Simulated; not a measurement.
# Timings for C6H5N: PBE, CCSD(T) and more

C6H5N (SMILES C#Cc1cc[nH]c1) has 12 atoms, and is taken here as neutral and with spin multiplicity 1. A run at the CCSD(T)/def2-SVP level (123 basis functions) took 42 s, on 2 threads of an Intel Xeon at 2.5 GHz (Skylake/Cascade Lake).

Neighbour distances: C–N 1.36 to 1.37 Å, C–C 1.20 to 1.43 Å, N–H 1.00 Å, C–H 1.06 to 1.08 Å. Single points, computed with an electronic-structure code. Each one ran with 4 threads of an Arm Neoverse V1.

| Method | Basis | Energy (hartree) | Wall time | Notes |
| --- | --- | --- | --- | --- |
| LDA | def2-TZVPP | −283.86063 | 1.9 s |  |
| PBE-D4 | def2-TZVPP | −286.07758 | 3.1 s |  |
| r²SCAN-D4 | def2-TZVPP | −286.26356 | 6.6 s |  |
| B3LYP-D4 | def2-TZVPP | −286.45096 | 5.0 s |  |
| PBE0-D4 | def2-SVP (123 functions) | −285.78510 | 1.4 s |  |
| ωB97M-V | def2-TZVPP | −286.32144 | 14 s |  |
| B2PLYP | def2-TZVPP | −286.18489 | 12 s | 7 frozen orbitals |

On like hardware and at like settings, r²SCAN-D4/def2-TZVPP took about 2.1 times as long as PBE-D4/def2-TZVPP, ωB97M-V/def2-TZVPP about 4.4 times and B2PLYP/def2-TZVPP about 3.8 times. No ratio to PBE-D4/def2-TZVPP is drawn for PBE0-D4/def2-SVP, since the runs differ in settings.

Another geometry was used too. Neighbour distances: C–N 1.37 to 1.38 Å, C–C 1.21 to 1.44 Å, N–H 1.01 Å, C–H 1.07 to 1.09 Å. Single points, computed with an electronic-structure code. Hardware for each run: 2 threads of an Intel Xeon at 2.5 GHz (Skylake/Cascade Lake).

| Method | Basis | Energy (hartree) | Correlation energy (hartree) | Wall time | Notes |
| --- | --- | --- | --- | --- | --- |
| MP2 | def2-TZVPP | −285.72851 | −1.13649 | 35 s | 7 frozen orbitals |
| CCSD(T) | def2-SVP (123 functions) | −285.29138 | −1.01338 | 42 s | 7 frozen orbitals |

No cost ratio is given, since the runs differ in settings.

The CCSD(T)/def2-SVP run was launched with `dft run input.yaml --threads 2 --pin off --max-ram 5220MiB --events-out events.jsonl --progress --plain --runs-dir runs`.

Times are wall-clock times, each measured once on a shared host, where other jobs can slow it. The times of the program are those of a development build of December 2026. Unless noted, its times include a search for a lower state from other starts. The results hold for the settings shown, and need not be converged.
